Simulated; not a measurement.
# BHTeF: results and run times by method

BHTeF has 4 atoms, and is taken here as neutral and with spin multiplicity 2. A run at the CCSD(T)/def2-TZVPP level (126 basis functions) finished in 94 s, on 2 threads of an Arm Neoverse V1. Every run below took under five minutes.

Neighbour distances: Te–F 1.96 Å, B–Te 1.98 Å, B–H 1.18 Å. Single points, run with an electronic-structure code. Settings: def2-TZVPP (126 functions); unrestricted; core potential. Each run used 2 threads of an Arm Neoverse V1.
- PBE-D4: 2.4 s; energy −393.17284 hartree
- r²SCAN-D4: 7.0 s; energy −393.35752 hartree
- B3LYP-D4: 3.1 s; energy −393.40589 hartree
- PBE0-D4: 3.1 s; energy −393.18633 hartree
- ωB97M-V: 12 s; energy −393.23469 hartree
- CCSD(T) (6 frozen orbitals): 94 s; energy −392.50177 hartree, correlation energy −0.80880 hartree

No ratio to PBE-D4 is drawn for the higher levels, because of different settings or searches for a lower state.

The CCSD(T) run was launched with `dft run in.yaml --threads 2 --pin off --events-out ev --progress --plain --max-ram 4352MiB`.

Each time is the wall time of a single run on a host shared with other jobs, which makes it rough. The program was a development build of December 2026, and later builds may differ in speed. Unless noted, its times include a search for a lower state from other starts. The results hold for the settings shown, and need not be converged.
